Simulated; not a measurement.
# What HF and r²SCAN cost for C12H9NO2Te

C12H9NO2Te (SMILES COc1ccc2c(c1)[te]c1ncc(O)cc12) has 25 atoms, and is taken here as neutral and with spin multiplicity 1. A run at the r²SCAN-D4/def2-SVP level (281 basis functions) finished in 4.5 s, on 8 threads of an Intel Xeon Platinum 8259CL (Cascade Lake). Every run below took under ten seconds.

Neighbour distances include: C–Te 2.10 to 2.11 Å, C–O 1.36 to 1.41 Å, C–N 1.31 to 1.32 Å, C–C 1.38 to 1.44 Å. Single points, computed with an electronic-structure code. Each one ran with 8 threads of an Intel Xeon Platinum 8259CL (Cascade Lake).
- r²SCAN-D4 (def2-SVP, 281 functions; no search from other starts; core potential): 4.5 s; energy −935.16088 hartree, HOMO–LUMO gap 3.08 eV
- HF (STO-3G, 111 functions): 1.9 s; energy −7202.65553 hartree

No ratio is drawn from the two times, since the runs differ in settings.

The r²SCAN-D4/def2-SVP run was launched with `dft run input.yaml --threads 8 --pin off --max-ram 20880MiB --events-out events.jsonl --progress --plain --runs-dir runs`.

Each time is the wall time of a single run on a shared host, where other jobs can slow it. The times of the program are those of a development build of December 2026. Unless noted, its times include a search for a lower state from other starts. Results belong to these settings; their convergence is not shown here.
